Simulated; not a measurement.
# The cost of calculations on Si4H8

Si4H8 has 12 atoms, and is taken here with a charge of −1 and with spin multiplicity 2. A run at the PBE0-D4/def2-TZVPD level (244 basis functions) needed 16 s, on 4 threads of an Arm Neoverse V1, building on an earlier run.

Neighbour distances: Si–Si 2.37 Å, Si–H 1.50 Å. Single points, computed with an electronic-structure code. Settings: def2-TZVPD (244 functions); unrestricted; no search from other starts; started from an earlier run. Each one ran with 4 threads of an Arm Neoverse V1.

| Method | Energy (hartree) | Wall time |
| --- | --- | --- |
| PBE-D4 | −1162.19895 | 11 s |
| r²SCAN-D4 | −1162.68651 | 18 s |
| PBE0-D4 | −1162.31384 | 16 s |

No ratio to PBE-D4 is drawn for r²SCAN-D4 or PBE0-D4, because of a start from an earlier run. The highest filled level lies above zero in at least one run, where the extra charge is then held only by the finite basis.

The PBE0-D4 run was launched with `dft run in.yaml --threads 4 --pin off --events-out ev --progress --plain --max-ram 3916MiB`.

Each time is the wall time of a single run on a shared host, where other jobs can slow it. The times of the program are those of a development build of December 2026. Results belong to these settings; their convergence is not shown here.
